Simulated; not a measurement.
# Tl3Cl3: results and run times by method

Tl3Cl3 has 6 atoms, and is taken here with a charge of +1 and with spin multiplicity 2. A run at the CCSD(T)/def2-SVP level (132 basis functions) finished in 2.1 min, on 4 threads of an Arm Neoverse V2, building on an earlier run. Every run below took under five minutes.

Neighbour distances: Tl–Cl 2.75 to 2.98 Å. Single points, run with an electronic-structure code. Settings: unrestricted; no search from other starts; core potential; started from an earlier run. Each one ran with 4 threads of an Arm Neoverse V2.

| Method | Basis | Energy (hartree) | Correlation energy (hartree) | Wall time | Notes |
| --- | --- | --- | --- | --- | --- |
| PBE-D4 | def2-TZVP (261 functions) | −1897.76034 | – | 9.0 s | also forces |
| r²SCAN-D4 | def2-TZVP (261 functions) | −1898.34665 | – | 19 s |  |
| LC-ωPBE | def2-TZVP (261 functions) | −1897.84578 | – | 15 s |  |
| PBE0-D4 | def2-TZVP (261 functions) | −1897.74244 | – | 27 s |  |
| r²SCANh-D4 | def2-TZVP (261 functions) | −1898.26637 | – | 37 s |  |
| MP2 | def2-TZVP (261 functions) | −1894.73256 | −1.64600 | 22 s | 27 frozen orbitals |
| CCSD(T) | def2-SVP (132 functions) | −1893.29109 | −0.66606 | 2.1 min | 27 frozen orbitals |

No ratio to PBE-D4/def2-TZVP is drawn for the higher levels, since the runs differ in settings.

The CCSD(T)/def2-SVP run was launched with `dft run in.yaml --threads 4 --pin off --events-out ev --progress --plain --max-ram 4787MiB`.

Times are wall-clock times, each measured once on a shared host, where other jobs can slow it. The times of the program are those of a development build of December 2026. The results hold for the settings shown, and need not be converged.
